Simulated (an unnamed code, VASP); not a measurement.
# Timings for PaBr3: PBE, HSE06 and more

The system is a crystal of composition PaBr3. A run at the HSE06 level (4 atoms, 4×4×4 k mesh) finished in 40 min in VASP, with 4 MPI ranks on an AMD EPYC 9R14 (Zen 4).

Cell: 4 atoms, space group Fm-3m, edges of 5.368 Å, angles of 60°, 27.34 Å³ per atom. Single points with populations, run with VASP 6.6.1. Settings: a 4×4×4 k mesh; spin-polarised.

| Method | Basis | Gap (eV) | Pressure (GPa) | Net moment (μB) | Wall time | Hardware | Notes |
| --- | --- | --- | --- | --- | --- | --- | --- |
| PBE+U | PAW (Br, Pa), 500 eV | none | −0.8 | 2.00 | 66 s | 1 MPI rank, Intel Xeon | U = 3 eV on Pa |
| HSE06 | PAW (Br, Pa), 400 eV | 0.71 | −1.9 | 2.00 | 40 min | 4 MPI ranks, AMD EPYC 9R14 (Zen 4) |  |

No ratio is drawn from the two times, since the runs differ in hardware and settings. The time of HSE06 includes a first step with PBE, which took 13 s.

Another cell: 4 atoms, space group Fm-3m, edges of 5.300 Å, angles of 60°, 26.32 Å³ per atom. Single points with forces, stress and populations, run with the unnamed code. Settings: an 8×8×8 k mesh; spin-polarised. Each run used 2 threads of an Intel Xeon Platinum 8488C (Sapphire Rapids).

| Method | Basis | Gap (eV) | Pressure (GPa) | Net moment (μB) | Notes |
| --- | --- | --- | --- | --- | --- |
| PBE | PAW, 420 eV | none | 0.0 | 2.00 |  |
| r²SCAN | PAW, 500 eV | 0.23 | 0.9 | 2.00 | also fields on a grid |

Each step of the HSE06 run was launched with `mpirun -np 4 vasp_std > vasp.out`.

Each time is the wall time of a single run on a shared host, where other jobs can slow it. Gaps are read on the k mesh, which can miss the band edges. Results belong to these settings; their convergence is not shown here.
